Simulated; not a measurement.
# The cost of calculations on CH4BrSi2

CH4BrSi2 (SMILES C[Si](=[SiH])Br) has 8 atoms, and is taken here as neutral and with spin multiplicity 2. A run at the CCSD(T)/def2-SVP level (102 basis functions) took 20 s, on 2 threads of an Intel Xeon Platinum 8375C (Ice Lake). Every run below took under a minute.

Neighbour distances include: Si–Br 2.23 Å, Si–Si 2.28 Å, Si–C 1.87 Å, Si–H 1.53 Å. Single points, computed with an electronic-structure code. Settings: unrestricted. Each one ran with 2 threads of an Intel Xeon Platinum 8375C (Ice Lake).

| Method | Basis | Energy (hartree) | Correlation energy (hartree) | Wall time | Notes |
| --- | --- | --- | --- | --- | --- |
| MP2 | def2-TZVPP (219 functions) | −3191.14890 | −0.65789 | 14 s | 20 frozen orbitals |
| CCSD(T) | def2-SVP (102 functions) | −3190.52812 | −0.60230 | 20 s | 20 frozen orbitals |

No cost ratio is given, since the runs differ in settings.

Another geometry was used too. Neighbour distances include: Si–Br 2.33 Å, Si–Si 2.22 Å, Si–C 1.90 Å, Si–H 1.50 Å. Single point, run with an electronic-structure code. Settings: def2-SVP (102 functions); unrestricted; no search from other starts. r²SCAN-D4 took 3.0 s on 2 threads of an Intel Xeon Platinum 8375C (Ice Lake). Result: energy −3193.01530 hartree.

The CCSD(T)/def2-SVP run was launched with `dft run input.yaml --threads 2 --pin off --max-ram 4350MiB --events-out events.jsonl --progress --plain --runs-dir runs`.

Each time is the wall time of a single run on a shared host, where other jobs can slow it. The times of the program are those of a development build of December 2026. Unless noted, its times include a search for a lower state from other starts. Results belong to these settings; their convergence is not shown here.
